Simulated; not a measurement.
# C2H5AlBr2 at 2 levels of theory: results, times and hardware

C2H5AlBr2 (SMILES [CH3][Al]([Br])[CH2]Br) has 10 atoms, and is taken here as neutral and with spin multiplicity 1. A run at the r²SCAN-D4/def2-SVP level (135 basis functions) finished in 3.6 s, on 2 threads of an Intel Xeon Platinum 8259CL (Cascade Lake). Every run below took under ten seconds.

Neighbour distances: Al–Br 2.26 Å, C–Br 1.98 Å, Al–C 1.98 to 2.02 Å, C–H 1.09 to 1.10 Å. Single points, computed with an electronic-structure code. Hardware for each run: 2 threads of an Intel Xeon Platinum 8259CL (Cascade Lake).

| Method | Basis | Energy (hartree) | HOMO–LUMO gap (eV) | Wall time | Notes |
| --- | --- | --- | --- | --- | --- |
| r²SCAN-D4 | def2-SVP (135 functions) | −5469.19266 | 4.61 | 3.6 s | no search from other starts |
| HF | STO-3G (60 functions) | −5406.18719 | – | 0.71 s |  |

No ratio is drawn from the two times, since the runs differ in settings.

The r²SCAN-D4/def2-SVP run was launched with `dft run input.yaml --threads 2 --pin off --max-ram 5220MiB --events-out events.jsonl --progress --plain --runs-dir runs`.

Each time is the wall time of a single run on a shared host, where other jobs can slow it. The times of the program are those of a development build of December 2026. Unless noted, its times include a search for a lower state from other starts. The results hold for the settings shown, and need not be converged.
